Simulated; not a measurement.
The cost of calculations on Zr4VSe

The system is a crystal of composition Zr4VSe. A run at the r²SCAN level (6 atoms, 10×10×4 k mesh) took 1.8 min, on 1 thread of an Intel Xeon 6975P-C (Granite Rapids). Every run below took under five minutes.

Cell: 6 atoms, space group P4/mmm, edges of 3.493, 3.493 and 10.002 Å, angles of 90°, 20.34 Å³ per atom. Single points with forces, stress and populations, computed with an electronic-structure code. Settings: a 10×10×4 k mesh; spin-polarised. Each run used 1 thread of an Intel Xeon 6975P-C (Granite Rapids).

Method  Basis        Gap (eV)  Pressure (GPa)  Largest force (eV/Å)  Net moment (μB)  Wall time  Notes
PBE     PAW, 420 eV  none      0.0             0.003                 2.07             1.8 min    also bands on a path, DOS, Bader charges and fields on a grid
r²SCAN  PAW, 500 eV  none      0.8             0.177                 2.35             1.8 min

No cost ratio is given, since the runs differ in settings.

The r²SCAN run was launched with:
    dft run input.yaml --threads 1 --pin off --max-ram 2560MiB --backend cpu --events-out ev --progress --plain --runs-dir out

Times are wall-clock times, each measured once on a shared host, where other jobs can slow it. The program was a development build of December 2026, and later builds may differ in speed. With spin, its times can include a search for a lower state. Some runs may not have reached the lowest state. The results hold for the settings shown, and need not be converged.
